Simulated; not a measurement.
# What PBE and B3LYP cost for AuPH3Cl3

AuPH3Cl3 has 8 atoms, and is taken here as neutral and with spin multiplicity 3, which need not be its ground state. A run at the B3LYP-D4/def2-TZVP level (206 basis functions) finished in 11 s, on 4 threads of an Intel Xeon Platinum 8259CL (Cascade Lake), building on an earlier run. Every run below took under a minute.

Neighbour distances: Au–Cl 2.45 to 2.60 Å, Au–P 2.32 Å, P–H 1.41 to 1.42 Å. Single points, computed with an electronic-structure code. Settings: def2-TZVP (206 functions); unrestricted; no search from other starts; core potential; started from an earlier run. Hardware for each run: 4 threads of an Intel Xeon Platinum 8259CL (Cascade Lake).
- PBE-D4: 7.0 s; energy −1858.89017 hartree
- r²SCAN-D4: 12 s; energy −1859.50933 hartree
- B3LYP-D4: 11 s; energy −1859.68695 hartree
- BHLYP-D4: 15 s; energy −1859.41391 hartree
- PBE0-D4: 12 s; energy −1858.97139 hartree

No ratio to PBE-D4 is drawn for the higher levels, because of a start from an earlier run.

The B3LYP-D4 run was launched with `dft run in.yaml --threads 4 --pin off --events-out ev --progress --plain --max-ram 8704MiB`.

Times are wall-clock times, each measured once on a shared host, where other jobs can slow it. The times of the program are those of a development build of December 2026. The results hold for the settings shown, and need not be converged.
